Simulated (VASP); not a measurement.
Ta3Bi2I3 at 2 levels of theory: results, times and hardware

The system is a crystal of composition Ta3Bi2I3. A run at the r²SCAN level (8 atoms, 6×6×4 k mesh) finished in 16 min in VASP, with 1 MPI rank on an Intel Xeon (Emerald Rapids).

Cell: 8 atoms, space group P-3m1, edges of 4.908, 4.908 and 11.544 Å, angles of 90°, 90° and 120°, 30.11 Å³ per atom. Single points with forces and stress, computed with VASP 6.6.1. Settings: a 6×6×4 k mesh; no spin polarisation.

Method  Basis                         Gap (eV)  Pressure (GPa)  Largest force (eV/Å)  Wall time  Hardware                                         Notes
PBE     PAW (Bi_d, I, Ta_pv), 520 eV  none      0.0             0.009                 4.7 min    1 MPI rank, Intel Xeon 6975P-C (Granite Rapids)  also fields on a grid
r²SCAN  PAW (Bi_d, I, Ta_pv), 550 eV  none      −0.8            0.049                 16 min     1 MPI rank, Intel Xeon (Emerald Rapids)

No ratio is drawn from the two times, since the runs differ in hardware and settings. The time of r²SCAN includes a first step with PBE, which took 5.1 min.

Each step of the r²SCAN run was launched with:
    mpirun -np 1 vasp_std > vasp.out

Each time is the wall time of a single run on a shared host, where other jobs can slow it. Results belong to these settings; their convergence is not shown here.
